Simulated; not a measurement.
# How long does CCSD(T) take for C3H6AlClO?

C3H6AlClO (SMILES ClC1C[CH2][AlH][O]1) has 12 atoms, and is taken here as neutral and with spin multiplicity 1. A run at the CCSD(T)/def2-TZVPP level (292 basis functions) took 2.8 min, on 4 threads of an Intel Xeon 6975P-C (Granite Rapids).

Neighbour distances include: C–Cl 1.81 Å, Al–O 1.72 Å, Al–C 1.95 Å, C–O 1.38 Å. Single points, computed with an electronic-structure code. Each run used 4 threads of an Intel Xeon 6975P-C (Granite Rapids).

| Method | Basis | Energy (hartree) | Correlation energy (hartree) | HOMO–LUMO gap (eV) | Dipole (D) | Wall time | Notes |
| --- | --- | --- | --- | --- | --- | --- | --- |
| LDA | def2-TZVPP (292 functions) | −891.75409 | – | 4.59 | – | 1.1 s |  |
| revPBE-D4 | def2-TZVPP (292 functions) | −895.75520 | – | 4.72 | – | 1.6 s |  |
| B97M-V | def2-TZVPP (292 functions) | −895.73018 | – | 5.21 | – | 5.5 s |  |
| r²SCAN-D4 | def2-TZVPP (292 functions) | −895.76145 | – | 5.30 | 3.48 | 3.1 s | also forces |
| BHLYP-D4 | def2-TZVPP (292 functions) | −895.82563 | – | 8.80 | – | 2.5 s |  |
| HSE06-D4 | def2-TZVPP (292 functions) | −895.41904 | – | 6.04 | – | 2.6 s |  |
| PBE0-D4 | def2-TZVPP (292 functions) | −895.44384 | – | 6.81 | – | 2.5 s |  |
| B2PLYP | def2-TZVPP (292 functions) | −895.51889 | – | – | – | 4.5 s | 14 frozen orbitals |
| MP2 | def2-QZVPP (548 functions) | −894.62491 | −1.08348 | – | – | 19 s | 14 frozen orbitals |
| RPA@PBE | def2-TZVPP (292 functions) | −895.08662 | −1.64350 | – | – | 4.2 s | 14 frozen orbitals |
| CCSD(T) | def2-TZVPP (292 functions) | −894.61165 | −1.09903 | – | – | 2.8 min | 14 frozen orbitals |

At the same numerical settings on the same kind of machine, B2PLYP/def2-TZVPP took about 4.3 times as long as LDA/def2-TZVPP, RPA@PBE/def2-TZVPP about 4.0 times and CCSD(T)/def2-TZVPP about 160 times. No ratio to LDA/def2-TZVPP is drawn for r²SCAN-D4/def2-TZVPP or MP2/def2-QZVPP, since the runs differ in settings.

The CCSD(T)/def2-TZVPP run was launched with `dft run in.yaml --threads 4 --pin off --events-out ev --progress --plain --max-ram 10444MiB`.

Times are wall-clock times, each measured once on a host shared with other jobs, which makes it rough. The program was a development build of December 2026, and later builds may differ in speed. Unless noted, its times include a search for a lower state from other starts. The results hold for the settings shown, and need not be converged.
